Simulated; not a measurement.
# Timings for C2H7InO2: HF and r²SCAN

C2H7InO2 has 12 atoms, and is taken here as neutral and with spin multiplicity 1. A run at the r²SCAN-D4/def2-SVP level (117 basis functions) finished in 2.7 s, on 2 threads of an Arm Neoverse V1. Every run below took under ten seconds.

Neighbour distances include: In–O 2.05 to 2.43 Å, In–C 2.66 Å, C–O 1.36 to 1.45 Å, C–C 1.52 Å. Single points, run with an electronic-structure code. Each run used 2 threads of an Arm Neoverse V1.
- r²SCAN-D4 (def2-SVP, 117 functions; no search from other starts; core potential): 2.7 s; energy −420.76695 hartree, HOMO–LUMO gap 4.57 eV
- HF (STO-3G, 54 functions): 0.52 s; energy −5909.48272 hartree

No ratio is drawn from the two times, since the runs differ in settings.

The r²SCAN-D4/def2-SVP run was launched with `dft run input.yaml --threads 2 --pin off --max-ram 5220MiB --events-out events.jsonl --progress --plain --runs-dir runs`.

Times are wall-clock times, each measured once on a host shared with other jobs, which makes it rough. The program was a development build of December 2026, and later builds may differ in speed. Unless noted, its times include a search for a lower state from other starts. The results hold for the settings shown, and need not be converged.
